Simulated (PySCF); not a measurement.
Timings for C3H7FOSi: OLYP and PBE0

C3H7FOSi (SMILES COC1(F)C[SiH2]1) has 13 atoms, and is taken here as neutral and with spin multiplicity 1. An NMR calculation at the PBE0/def2-SVPD level (186 basis functions) needed 16 s in PySCF, on 1 thread of an Arm Neoverse V2. Every run below took under a minute.

Neighbour distances include: Si–C 1.89 to 1.90 Å, C–F 1.39 Å, C–O 1.37 to 1.42 Å, C–C 1.53 Å. NMR calculations, computed with PySCF 2.14.0 (with in-house routines). Settings: density fitting. Hardware for each run: 1 thread of an Arm Neoverse V2.

Method  Basis                      Mean C shielding (ppm)  Mean H shielding (ppm)  HOMO–LUMO gap (eV)  Wall time  Notes
OLYP    IGLO-II (187 functions)    127.5                   29.28                   4.94                20 s
PBE0    def2-SVPD (186 functions)  139.7                   29.02                   6.84                16 s       also field gradients

No cost ratio is given, since the runs differ in settings.

Each time is the wall time of a single run on a shared host, where other jobs can slow it. Results belong to these settings; their convergence is not shown here.
